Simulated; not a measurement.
# How long does PBE0 take for CW?

CW has 2 atoms, and is taken here with a charge of +2 and with spin multiplicity 3, which need not be its ground state. A run at the PBE0-D4/def2-SVP level (46 basis functions) needed 1.2 s, on 2 threads of an Arm Neoverse V2. Every run below took under ten seconds.

Neighbour distances: W–C 1.71 Å. Single points, run with an electronic-structure code. Settings: unrestricted; core potential. Hardware for each run: 2 threads of an Arm Neoverse V2.

| Method | Basis | Energy (hartree) | Wall time | Notes |
| --- | --- | --- | --- | --- |
| LDA | def2-TZVPP | −103.58895 | 5.4 s |  |
| PBE-D4 | def2-TZVPP | −104.08541 | 7.5 s |  |
| r²SCAN-D4 | def2-TZVPP | −104.11034 | 6.5 s |  |
| B3LYP-D4 | def2-TZVPP | −104.11800 | 1.9 s |  |
| PBE0-D4 | def2-SVP (46 functions) | −103.98351 | 1.2 s |  |
| ωB97M-V | def2-TZVPP | −103.99632 | 9.4 s |  |
| B2PLYP | def2-TZVPP | −103.95547 | 6.0 s | 1 frozen orbital |

No ratio to PBE-D4/def2-TZVPP is drawn for the higher levels, because of different settings or searches for a lower state.

The PBE0-D4/def2-SVP run was launched with `dft run input.yaml --threads 2 --pin off --max-ram 5120MiB --backend cpu --events-out ev --progress --plain --runs-dir out`.

Each time is the wall time of a single run on a host shared with other jobs, which makes it rough. The times of the program are those of a development build of December 2026. Unless noted, its times include a search for a lower state from other starts. The results hold for the settings shown, and need not be converged.
